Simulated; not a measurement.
How long does CCSD(T) take for C6H7N?

C6H7N has 14 atoms, and is taken here with a charge of +1 and with spin multiplicity 2. A run at the CCSD(T)/def2-TZVPP level (315 basis functions) took 39 s, on one NVIDIA H100 GPU and 2 threads of an AMD EPYC 7R13 (Zen 3).

Neighbour distances: C–N 1.33 Å, C–C 1.38 to 1.50 Å, C–H 1.08 to 1.09 Å. Single points, computed with an electronic-structure code. Settings: unrestricted. Each run used one NVIDIA H100 GPU and 2 threads of an AMD EPYC 7R13 (Zen 3).

Method     Basis                       Energy (hartree)  Correlation energy (hartree)  Wall time  Notes
PBE-D4     def2-TZVPP (315 functions)  −287.01463        –                             22 s
r²SCAN-D4  def2-TZVPP (315 functions)  −287.20616        –                             24 s
B3LYP-D4   def2-TZVPP (315 functions)  −287.39283        –                             15 s
PBE0-D4    def2-TZVPP (315 functions)  −287.03127        –                             22 s
ωB97M-V    def2-TZVPP (315 functions)  −287.24559        –                             17 s
B2PLYP     def2-TZVPP (315 functions)  −287.11299        –                             22 s       7 frozen orbitals
MP2        def2-QZVPP (609 functions)  −286.71471        −1.15551                      26 s       7 frozen orbitals
CCSD(T)    def2-TZVPP (315 functions)  −286.73525        −1.18832                      39 s       7 frozen orbitals

No ratio to PBE-D4/def2-TZVPP is drawn for the higher levels, because of different settings or searches for a lower state. A busy host probably lengthened several of these runs.

The CCSD(T)/def2-TZVPP run was launched with:
    dft run in.yaml --threads 2 --pin off --events-out ev --progress --plain --max-ram 32768MiB --backend cuda --devices 0, --max-vram 18GiB

Each time is the wall time of a single run on a host shared with other jobs, which makes it rough. Other jobs may have used the GPU too. The times of the program are those of a development build of December 2026. Unless noted, its times include a search for a lower state from other starts. The results hold for the settings shown, and need not be converged.
